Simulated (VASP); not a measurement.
**AlN: elastic constants with PBEsol**

The system is AlN.

```
Al N
1.0
     0.00000    2.03452    2.03452
     2.03452    0.00000    2.03452
     2.03452    2.03452    0.00000
Al N
1 1
Direct
  0.50000 0.50000 0.50000
  0.00000 0.00000 0.00000
```

```
Program                   : VASP 6.6.1
Task                      : elastic constants
Functional                : PBEsol
Potentials or basis       : VASP PAW PBE potentials, release 64 (Al, N)
Cutoff                    : 600 eV
k mesh                    : 8 × 8 × 8
Occupations               : gaussian, width 0.01 eV
Spin                      : no spin polarisation
Dipole correction         : no
Ions in elastic constants : relaxed
Further INCAR settings    : ALGO = Normal; EDIFF = 1e-08; NBANDS = 11; IBRION = 6; POTIM = 0.015; NSW = 1; ISIF = 3
```

```json
{
 "Elastic constants C11, C12, C44": "416, 159, 304 GPa",
 "Voigt bulk modulus": "245 GPa",
 "Highest phonon frequency at Γ, LO-TO splitting left out": "444 cm⁻¹"
}
```

Phonon frequencies in cm⁻¹ (negative: imaginary):
```tsv
q point	frequencies
(0.000, 0.000, 0.000)	0 0 0 444 444 444
```

Elastic tensor in Voigt notation (GPa, in the Cartesian axes of the cell as first typed):
```
416 159 159   0   0   0
159 416 159   0   0   0
159 159 416   0   0   0
  0   0   0 304   0   0
  0   0   0   0 304   0
  0   0   0   0   0 304
```

Clamped-ion elastic tensor (GPa):
```
416 159 159   0   0   0
159 416 159   0   0   0
159 159 416   0   0   0
  0   0   0 304   0   0
  0   0   0   0 304   0
  0   0   0   0   0 304
```

It took 81 s on 1 thread of Intel(R) Xeon(R) Platinum 8488C (Sapphire Rapids), on a shared host, peak memory 0.18 GiB.

On the elastic constants: the cell is under a tension of 4.7 GPa (a pressure of −4.7 GPa), the mean of the first three numbers on OUTCAR's first "in kB" line. By convention, VASP's IBRION = 6 tables give the curvature of the energy in logarithmic strain, while the moduli and stability follow from the slopes of stress against strain. In a stressed cell the two differ by the pressure in the nine constants of the upper-left block (C11, C12, …, C33). So 4.7 GPa was taken from those nine, and the others, such as C44, are unchanged. That makes C11 416 GPa in place of 421, and the Voigt bulk modulus 245 GPa in place of 249.

Caveat: the cell is under stress, which shifts elastic constants; the PAW data sets were made with another functional, which shifts forces and pressure a little.
